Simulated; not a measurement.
# What PBE and CCSD(T) cost for CH4BLiSi

CH4BLiSi has 8 atoms, and is taken here as neutral and with spin multiplicity 1. A run at the CCSD(T)/def2-TZVPP level (179 basis functions) needed 28 s, on 2 threads of an Arm Neoverse V1. Every run below took under a minute.

Neighbour distances include: Si–C 1.77 Å, Li–Si 2.52 Å, B–C 1.34 Å, Li–C 1.97 Å. Single points, run with an electronic-structure code. Settings: def2-TZVPP (179 functions). Hardware for each run: 2 threads of an Arm Neoverse V1.
- PBE-D4: 2.0 s; energy −362.09856 hartree
- r²SCAN-D4: 4.6 s; energy −362.29729 hartree
- B3LYP-D4: 3.0 s; energy −362.41886 hartree
- PBE0-D4: 2.7 s; energy −362.14227 hartree, HOMO–LUMO gap 4.78 eV
- ωB97M-V: 11 s; energy −362.30390 hartree
- CCSD(T) (7 frozen orbitals): 28 s; energy −361.74728 hartree, correlation energy −0.48946 hartree

On like hardware and at like settings, r²SCAN-D4 took about 2.3 times as long as PBE-D4, ωB97M-V about 5.3 times and CCSD(T) about 14 times.

The CCSD(T) run was launched with `dft run in.yaml --threads 2 --pin off --events-out ev --progress --plain --max-ram 4352MiB`.

Times are wall-clock times, each measured once on a host shared with other jobs, which makes it rough. The times of the program are those of a development build of December 2026. Unless noted, its times include a search for a lower state from other starts. The results hold for the settings shown, and need not be converged.
